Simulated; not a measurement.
# CH7BO2Si: results and run times by method

CH7BO2Si (SMILES BO[SiH](C)O) has 12 atoms, and is taken here as neutral and with spin multiplicity 1. A run at the r²SCAN-D4/def2-SVP level (109 basis functions) finished in 1.9 s, on 2 threads of an Arm Neoverse V1. Every run below took under ten seconds.

Neighbour distances include: Si–O 1.62 to 1.63 Å, Si–C 1.90 Å, B–O 1.31 Å, Si–H 1.46 Å. Single points, run with an electronic-structure code. Hardware for each run: 2 threads of an Arm Neoverse V1.
- r²SCAN-D4 (def2-SVP, 109 functions; no search from other starts): 1.9 s; energy −506.82554 hartree
- HF (STO-3G, 36 functions): 0.16 s; energy −499.24696 hartree

No cost ratio is given, since the runs differ in settings.

The r²SCAN-D4/def2-SVP run was launched with `dft run input.yaml --threads 2 --pin off --max-ram 4350MiB --events-out events.jsonl --progress --plain --runs-dir runs`.

Each time is the wall time of a single run on a host shared with other jobs, which makes it rough. The program was a development build of December 2026, and later builds may differ in speed. Unless noted, its times include a search for a lower state from other starts. Results belong to these settings; their convergence is not shown here.
